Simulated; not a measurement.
# The cost of calculations on MgBeS3

The system is a crystal of composition MgBeS3. A run at the r²SCAN level (10 atoms, 12×12×4 k mesh) finished in 42 s, on 1 thread of an Intel Xeon Platinum 8488C (Sapphire Rapids). Every run below took under a minute.

Cell: 10 atoms, space group P-3m1, edges of 3.761, 3.761 and 14.925 Å, angles of 90°, 90° and 120°, 18.28 Å³ per atom. Single points with forces and stress, run with an electronic-structure code. Settings: no spin polarisation. Each run used 1 thread of an Intel Xeon Platinum 8488C (Sapphire Rapids).

| Method | Basis | k mesh | Gap (eV) | Pressure (GPa) | Largest force (eV/Å) | Wall time |
| --- | --- | --- | --- | --- | --- | --- |
| PBE | PAW, 420 eV | 6×6×2 | 0.26 | 0.0 | 0.085 | 5.0 s |
| r²SCAN | PAW, 500 eV | 12×12×4 | 0.30 | −1.1 | 0.249 | 42 s |

No ratio is drawn from the two times, since the runs differ in settings.

The r²SCAN run was launched with `dft run input.yaml --threads 1 --pin off --max-ram 2560MiB --backend cpu --events-out ev --progress --plain --runs-dir out`.

Times are wall-clock times, each measured once on a host shared with other jobs, which makes it rough. The times of the program are those of a development build of December 2026. Gaps are read on the k mesh, which can miss the band edges. The results hold for the settings shown, and need not be converged.
